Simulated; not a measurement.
# How long does r²SCAN take for C2H3BSn?

C2H3BSn has 7 atoms, and is taken here as neutral and with spin multiplicity 1. A run at the r²SCAN-D4/def2-SVP level (83 basis functions) needed 1.4 s, on 2 threads of an Arm Neoverse V2. Every run below took under ten seconds.

Neighbour distances include: Sn–C 2.14 to 2.67 Å, B–Sn 2.26 Å, C–C 1.38 Å, B–C 1.49 Å. Single points, computed with an electronic-structure code. Each one ran with 2 threads of an Arm Neoverse V2.

| Method | Basis | Energy (hartree) | Wall time | Notes |
| --- | --- | --- | --- | --- |
| r²SCAN-D4 | def2-SVP (83 functions) | −317.02338 | 1.4 s | no search from other starts; core potential |
| HF | STO-3G (45 functions) | −6064.11377 | 0.30 s |  |

No ratio is drawn from the two times, since the runs differ in settings.

The r²SCAN-D4/def2-SVP run was launched with `dft run input.yaml --threads 2 --pin off --max-ram 4350MiB --events-out events.jsonl --progress --plain --runs-dir runs`.

Each time is the wall time of a single run on a host shared with other jobs, which makes it rough. The times of the program are those of a development build of December 2026. Unless noted, its times include a search for a lower state from other starts. The results hold for the settings shown, and need not be converged.
